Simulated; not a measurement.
# The cost of calculations on C20H4CoF8N4

C20H4CoF8N4 has 37 atoms, and is taken here as neutral and with spin multiplicity 2. A run at the RPA@PBE/def2-SVP level (499 basis functions) needed 28 s, on one NVIDIA H100 GPU and 2 threads of an AMD EPYC 7R13 (Zen 3), building on an earlier run.

Neighbour distances include: Co–N 1.97 Å, C–F 1.33 Å, C–N 1.38 Å, C–C 1.37 to 1.45 Å. Single points, run with an electronic-structure code. Settings: unrestricted; no search from other starts. Each one ran with one NVIDIA H100 GPU and 2 threads of an AMD EPYC 7R13 (Zen 3).

| Method | Basis | Energy (hartree) | Correlation energy (hartree) | Wall time | Notes |
| --- | --- | --- | --- | --- | --- |
| PBE | 6-31G (323 functions) | −3162.39097 | – | 12 s |  |
| r²SCAN-D4 | def2-SVP (499 functions) | −3162.77103 | – | 11 s | density fitting; started from an earlier run |
| HF | 6-31G (323 functions) | −3153.54359 | – | 19 s |  |
| B3LYP-D4 | 6-31G (323 functions) | −3164.57102 | – | 26 s |  |
| BHLYP-D4 | def2-SVP (499 functions) | −3162.70859 | – | 91 s | density fitting; started from an earlier run |
| r²SCANh-D4 | def2-SVP (499 functions) | −3162.64010 | – | 30 s | density fitting; started from an earlier run |
| B2PLYP | def2-SVP (499 functions) | −3161.72782 | – | 30 s | 37 frozen orbitals; density fitting; started from an earlier run |
| MP2 | def2-SVP (499 functions) | −3157.62679 | −4.84205 | 35 s | 37 frozen orbitals; started from an earlier run |
| RPA@PBE | def2-SVP (499 functions) | −3159.79932 | −7.45295 | 28 s | 37 frozen orbitals; started from an earlier run |

No ratio to PBE/6-31G is drawn for the higher levels, since the runs differ in settings. ⟨S²⟩ of the unrestricted determinant reaches 3.89, against 0.75 for a pure spin state.

The RPA@PBE/def2-SVP run was launched with `dft run in.yaml --threads 2 --pin off --events-out ev --progress --plain --max-ram 22528MiB --backend cuda --devices 0, --max-vram 18GiB`.

Times are wall-clock times, each measured once on a host shared with other jobs, which makes it rough. Other jobs may have used the GPU too. The program was a development build of December 2026, and later builds may differ in speed. Results belong to these settings; their convergence is not shown here.
